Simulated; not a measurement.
# What PBE and r²SCAN cost for Y2AlSi2

The system is a crystal of composition Y2AlSi2. A relaxation of cell and atoms at the r²SCAN level (5 atoms, 6×6×6 k mesh) needed 34 s, on 2 threads of an Arm Neoverse V2. Every run below took under ten minutes.

Starting cell: 5 atoms, space group Immm, edges of 5.579 Å, angles of 137.4°, 118° and 78.1°, 20.17 Å³ per atom. Relaxations of cell and atoms, computed with an electronic-structure code. Settings: no spin polarisation.

| Method | Basis | k mesh | Relaxed volume (Å³/atom) | Gap (eV) | Wall time | Hardware | Notes |
| --- | --- | --- | --- | --- | --- | --- | --- |
| LDA | PAW (an earlier set), 420 eV | 6×6×6 | 19.41 | none | 18 s | 2 threads, Arm Neoverse V2 |  |
| PBE | PAW (an earlier set), 420 eV | 6×6×6 | 20.46 | none | 16 s | 2 threads, Arm Neoverse V2 |  |
| r²SCAN | PAW (an earlier set), 500 eV | 6×6×6 | 20.40 | none | 34 s | 2 threads, Arm Neoverse V2 |  |
| r²SCAN | PAW, 500 eV | 12×12×12 | 20.36 | none | 5.5 min | 1 thread, virtual AMD Turin (Zen 5) | also fields on a grid |

No ratio to PBE is drawn for r²SCAN (6×6×6 mesh) or r²SCAN (12×12×12 mesh), since the runs differ in hardware or settings.

The r²SCAN (6×6×6 mesh) run was launched with `dft run input.yaml --threads 2 --pin off --max-ram 5632MiB --backend cpu --events-out ev --progress --plain --runs-dir out`.

Each time is the wall time of a single run on a shared host, where other jobs can slow it. The times of the program are those of a development build of December 2026. The results hold for the settings shown, and need not be converged.
